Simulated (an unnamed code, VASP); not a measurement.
# What r²SCAN cost for CaPb3Se4

The system is a crystal of composition CaPb3Se4. A relaxation of cell and atoms at the r²SCAN+rVV10 level (8 atoms, 4×4×4 k mesh) needed 23 min in VASP, with 1 MPI rank on an AMD EPYC (Zen 5).

Starting cell: 8 atoms, space group Pm-3m, edges of 6.062 Å, angles of 90°, 27.85 Å³ per atom. Relaxation of cell and atoms, run with VASP 6.6.1. Settings: plane waves to 550 eV with PAW (Ca_sv, Pb_d, Se); a 4×4×4 k mesh; no spin polarisation. r²SCAN+rVV10 took 23 min with 1 MPI rank on an AMD EPYC (Zen 5). Result: relaxed volume 28.46 Å³/atom, gap 0.61 eV.

The time of r²SCAN+rVV10 includes a first relaxation with PBE, which took 3.1 min.

Starting cell: 8 atoms, space group P1, edges of 6.067, 6.013 and 6.022 Å, angles of 88.1°, 89.9° and 90.1°, 27.45 Å³ per atom. Relaxation of cell and atoms, computed with the unnamed code. Further output: fields on a grid. Settings: plane waves to 420 eV with PAW; a 4×4×4 k mesh; no spin polarisation; PBEsol. Result: relaxed volume 27.85 Å³/atom, gap 0.20 eV.

Each step of the r²SCAN+rVV10 run was launched with `mpirun -np 1 vasp_std > vasp.out`.

Times are wall-clock times, each measured once on a host shared with other jobs, which makes it rough. The unnamed code was a development build of December 2026. Gaps are read on the k mesh, which can miss the band edges. Results belong to these settings; their convergence is not shown here.
